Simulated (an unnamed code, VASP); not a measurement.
# What HSE06 cost for Ga6Si12P6

The system is an interface cell of composition Ga6Si12P6. A run at the HSE06 level (24 atoms, 4×3×1 k mesh) took 1.9 min in the unnamed code, on 7 threads of an Arm Neoverse V2.

Cell: 24 atoms, edges of 3.842, 5.433 and 23.078 Å, angles of 90°. Single points with forces, populations and analysis of states, computed with the unnamed code. Settings: a 4×3×1 k mesh; no spin polarisation. Hardware for each run: 7 threads of an Arm Neoverse V2.

| Method | Basis | Gap (eV) | Largest force (eV/Å) | Wall time |
| --- | --- | --- | --- | --- |
| r²SCAN | PAW, 500 eV | 1.06 | 0.045 | 12 s |
| HSE06 | PAW, 420 eV | 1.47 | 0.113 | 1.9 min |

No ratio is drawn from the two times, since the runs differ in settings.

The cell is the same as above. Single point with forces and stress, run with VASP 6.6.1. Settings: plane waves to 400 eV with PAW (Ga_d, P, Si); a 6×4×1 k mesh; no spin polarisation; PBEsol. Result: gap 0.73 eV, largest force 0.010 eV/Å.

Times are wall-clock times, each measured once on a host shared with other jobs, which makes it rough. The times of the unnamed code are those of a development build of December 2026. Gaps lie between the cell's highest filled and lowest empty level on the k mesh. Results belong to these settings; their convergence is not shown here.
